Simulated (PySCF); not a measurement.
# C4H4 at 2 levels of theory: results, times and hardware

C4H4 (SMILES [CH+]C#CC) has 8 atoms, and is taken here with a charge of +1 and with spin multiplicity 2. A run at the PBE0-D3(BJ)/def2-TZVP level (148 basis functions) needed 16 s in PySCF, on 1 thread of an Arm Neoverse N1.

Neighbour distances: C–C 1.26 to 1.41 Å, C–H 1.09 to 1.12 Å. Single points, computed with PySCF 2.14.0 (with in-house routines). Settings: def2-TZVP (148 functions); unrestricted; density fitting. Hardware for each run: 1 thread of an Arm Neoverse N1.

| Method | Energy (hartree) | Wall time |
| --- | --- | --- |
| OPBE | −154.36059 | 18 s |
| PBE0-D3(BJ) | −154.23257 | 16 s |

At the same numerical settings on the same kind of machine, PBE0-D3(BJ) took about 0.87 times as long as OPBE. A ratio under one can come from fewer iterations or a quieter host.

Each time is the wall time of a single run on a shared host, where other jobs can slow it. Results belong to these settings; their convergence is not shown here.
